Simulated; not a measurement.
# CH7ClOSi at 12 levels of theory: results, times and hardware

CH7ClOSi has 11 atoms, and is taken here as neutral and with spin multiplicity 1. A run at the CCSD(T)/def2-TZVPP level (244 basis functions) needed 1.7 min, on 4 threads of an Arm Neoverse V2. Every run below took under five minutes.

Neighbour distances include: Si–Cl 2.07 Å, C–O 1.41 Å, Si–H 1.48 Å, O–H 0.96 Å. No bond of normal length joins SiH3Cl and CH4O, which come within 2.73 Å. Single points, computed with an electronic-structure code. Each one ran with 4 threads of an Arm Neoverse V2.

| Method | Basis | Energy (hartree) | Correlation energy (hartree) | HOMO–LUMO gap (eV) | Wall time | Notes |
| --- | --- | --- | --- | --- | --- | --- |
| LDA | def2-TZVPP (244 functions) | −863.71712 | – | – | 1.0 s |  |
| PBE-D4 | def2-TZVPP (244 functions) | −866.85216 | – | – | 1.6 s |  |
| B97M-V | def2-TZVPP (244 functions) | −867.11529 | – | – | 8.0 s |  |
| r²SCAN-D4 | def2-TZVPP (244 functions) | −867.21088 | – | – | 3.5 s |  |
| HF | STO-3G (35 functions) | −855.52228 | – | – | 0.10 s |  |
| B3LYP-D4 | def2-TZVPP (244 functions) | −867.39065 | – | – | 2.2 s |  |
| PBE0-D4 | def2-TZVPP (244 functions) | −866.92940 | – | 8.08 | 2.4 s |  |
| ωB97M-V | def2-TZVPP (244 functions) | −867.22766 | – | – | 7.0 s |  |
| PBE-QIDH | def2-TZVPP (244 functions) | −866.74321 | – | – | 4.4 s | 12 frozen orbitals |
| MP2 | def2-QZVPP (464 functions) | −866.18625 | −0.81483 | – | 22 s | 12 frozen orbitals |
| RPA@PBE | def2-TZVPP (244 functions) | −866.57467 | −1.28213 | – | 4.2 s | 12 frozen orbitals |
| CCSD(T) | def2-TZVPP (244 functions) | −866.18101 | −0.83726 | – | 1.7 min | 12 frozen orbitals |

At the same numerical settings on the same kind of machine, PBE-QIDH/def2-TZVPP took about 2.6 times as long as PBE-D4/def2-TZVPP, RPA@PBE/def2-TZVPP about 2.6 times and CCSD(T)/def2-TZVPP about 63 times. No ratio to PBE-D4/def2-TZVPP is drawn for MP2/def2-QZVPP, since the runs differ in settings.

The CCSD(T)/def2-TZVPP run was launched with `dft run in.yaml --threads 4 --pin off --events-out ev --progress --plain --max-ram 9574MiB`.

Times are wall-clock times, each measured once on a shared host, where other jobs can slow it. The program was a development build of December 2026, and later builds may differ in speed. Unless noted, its times include a search for a lower state from other starts. Results belong to these settings; their convergence is not shown here.
